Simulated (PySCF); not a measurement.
# What KT3 and B3LYP cost for C5H7BN2O2S

C5H7BN2O2S (SMILES CSc1cncc(B(O)O)n1) has 18 atoms, and is taken here as neutral and with spin multiplicity 1. A run at the B3LYP/def2-SVP level (193 basis functions) needed 15 s in PySCF, on 1 thread of an Arm Neoverse V2. Every run below took under a minute.

Neighbour distances include: C–S 1.76 to 1.82 Å, C–N 1.32 to 1.34 Å, B–O 1.35 Å, C–C 1.40 Å. Single point, computed with PySCF 2.14.0 (with in-house routines). Settings: def2-SVP (193 functions); density fitting. B3LYP took 15 s on 1 thread of an Arm Neoverse V2. Result: energy −877.38841 hartree, HOMO–LUMO gap 4.65 eV, dipole 1.63 D.

The geometry is the same as above. NMR calculation, run with PySCF 2.14.0 (with in-house routines). Settings: 6-31G* (172 functions); density fitting. KT3 took 39 s on 1 thread of an Arm Neoverse V2. Result: mean C shielding 83.9 ppm, mean H shielding 27.85 ppm, HOMO–LUMO gap 3.30 eV.

Each time is the wall time of a single run on a shared host, where other jobs can slow it. The results hold for the settings shown, and need not be converged.
